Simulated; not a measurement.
La8Al7SbO24 at 2 levels of theory: results, times and hardware

The system is a supercell of composition La8Al7SbO24 with a charge of +1 per cell. A run at the HSE06 level (40 atoms, 1×1×1 shifted k mesh) needed 47 s, on one NVIDIA H100 GPU and 2 threads of an AMD EPYC 7R13 (Zen 3). Every run below took under five minutes.

Cell: 40 atoms, edges of 7.544 Å, angles of 90°, 10.73 Å³ per atom. Single points with forces, populations and analysis of states, computed with an electronic-structure code. Settings: a 1×1×1 shifted k mesh; spin-polarised; symmetry off.

Method  Basis        Gap (eV)  Largest force (eV/Å)  Net moment (μB)  Wall time  Hardware
r²SCAN  PAW, 500 eV  0.23      0.264                 1.00             84 s       2 threads, AMD EPYC 7R13 (Zen 3)
HSE06   PAW, 420 eV  0.71      0.398                 1.00             47 s       1 × NVIDIA H100 + 2 threads, AMD EPYC 7R13 (Zen 3)

No ratio is drawn from the two times, since the runs differ in hardware and settings. At one k point in this cell, the results of HSE06 may be off.

The HSE06 run was launched with:
    dft run in.yaml --threads 2 --pin off --max-ram 19000MiB --runs-dir r --events-out ev --progress --plain --backend cuda --devices 0, --max-vram 18GiB

Times are wall-clock times, each measured once on a shared host, where other jobs can slow it. Other jobs may have used the GPU too. The program was a development build of December 2026, and later builds may differ in speed. With spin, its times can include a search for a lower state. Gaps lie between the cell's highest filled and lowest empty level on the k mesh. The 1×1×1 mesh is coarse, and a denser one would cost more. The results hold for the settings shown, and need not be converged.
